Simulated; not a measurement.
# What PBE and CCSD(T) cost for NaBHS

NaBHS has 4 atoms, and is taken here with a charge of −1 and with spin multiplicity 1. A run at the CCSD(T)/def2-TZVPPD level (140 basis functions) took 20 s, on 2 threads of an Arm Neoverse V2. Every run below took under a minute.

Neighbour distances: B–S 1.66 Å, Na–B 2.99 Å, B–H 1.19 Å. Single points, computed with an electronic-structure code. Settings: def2-TZVPPD (140 functions). Hardware for each run: 2 threads of an Arm Neoverse V2.
- PBE-D4: 1.8 s; energy −585.66195 hartree
- r²SCAN-D4: 4.0 s; energy −585.90330 hartree
- B3LYP-D4: 2.3 s; energy −586.02917 hartree
- PBE0-D4: 2.0 s; energy −585.70369 hartree, HOMO–LUMO gap 1.57 eV
- ωB97M-V: 9.0 s; energy −585.91915 hartree
- CCSD(T) (7 frozen orbitals): 20 s; energy −585.18374 hartree, correlation energy −0.52200 hartree

On like hardware and at like settings, r²SCAN-D4 took about 2.2 times as long as PBE-D4, ωB97M-V about 5.0 times and CCSD(T) about 11 times. The highest filled level lies above zero in at least one run, where the extra charge is then held only by the finite basis.

The CCSD(T) run was launched with `dft run in.yaml --threads 2 --pin off --events-out ev --progress --plain --max-ram 4352MiB`.

Times are wall-clock times, each measured once on a shared host, where other jobs can slow it. The times of the program are those of a development build of December 2026. Unless noted, its times include a search for a lower state from other starts. The results hold for the settings shown, and need not be converged.
